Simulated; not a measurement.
# C4H6B2Se at 3 levels of theory: results, times and hardware

C4H6B2Se (SMILES Bc1c[se]c(B)c1) has 13 atoms, and is taken here as neutral and with spin multiplicity 1. A run at the CCSD(T)/def2-SVP level (146 basis functions) took 29 s, on 2 threads of an AMD EPYC 9R45 (Zen 5). Every run below took under a minute.

Neighbour distances include: C–Se 1.84 to 1.91 Å, C–C 1.39 to 1.44 Å, B–C 1.52 to 1.54 Å, C–H 1.09 Å. Single points, computed with an electronic-structure code. Each run used 2 threads of an AMD EPYC 9R45 (Zen 5).
- MP2 (def2-TZVPP, 318 functions; 15 frozen orbitals): 11 s; energy −2605.30917 hartree, correlation energy −1.10245 hartree
- CCSD(T) (def2-SVP, 146 functions; 15 frozen orbitals): 29 s; energy −2604.68965 hartree, correlation energy −1.00416 hartree

No ratio is drawn from the two times, since the runs differ in settings.

Another geometry was used too. Neighbour distances include: C–Se 1.83 to 1.90 Å, C–C 1.37 to 1.42 Å, B–C 1.52 to 1.53 Å, C–H 1.08 Å. Single point, computed with an electronic-structure code. Settings: def2-SVP (146 functions); no search from other starts. r²SCAN-D4 took 1.7 s on 2 threads of an AMD EPYC 9R45 (Zen 5). Result: energy −2606.66513 hartree, HOMO–LUMO gap 3.81 eV.

The CCSD(T)/def2-SVP run was launched with `dft run input.yaml --threads 2 --pin off --max-ram 5220MiB --events-out events.jsonl --progress --plain --runs-dir runs`.

Each time is the wall time of a single run on a shared host, where other jobs can slow it. The times of the program are those of a development build of December 2026. Unless noted, its times include a search for a lower state from other starts. The results hold for the settings shown, and need not be converged.
